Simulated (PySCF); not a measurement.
How long does PBE0 take for C4H8S?

C4H8S (SMILES CSC1CC1) has 13 atoms, and is taken here as neutral and with spin multiplicity 1. An NMR calculation at the PBE0/pcSseg-1 level (132 basis functions) took 9.5 s in PySCF, on 1 thread of an Arm Neoverse V2. Every run below took under a minute.

Neighbour distances: C–S 1.80 to 1.82 Å, C–C 1.50 Å, C–H 1.08 to 1.09 Å. NMR calculations, run with PySCF 2.14.0 (with in-house routines). Settings: density fitting. Hardware for each run: 1 thread of an Arm Neoverse V2.

Method  Basis                        Mean C shielding (ppm)  Mean H shielding (ppm)  HOMO–LUMO gap (eV)  Wall time  Notes
PBE     aug-cc-pVDZ (191 functions)  176.5                   30.26                   4.53                39 s
PBE0    pcSseg-1 (132 functions)     171.3                   30.38                   7.34                9.5 s      also field gradients

No cost ratio is given, since the runs differ in settings.

Times are wall-clock times, each measured once on a shared host, where other jobs can slow it. Results belong to these settings; their convergence is not shown here.
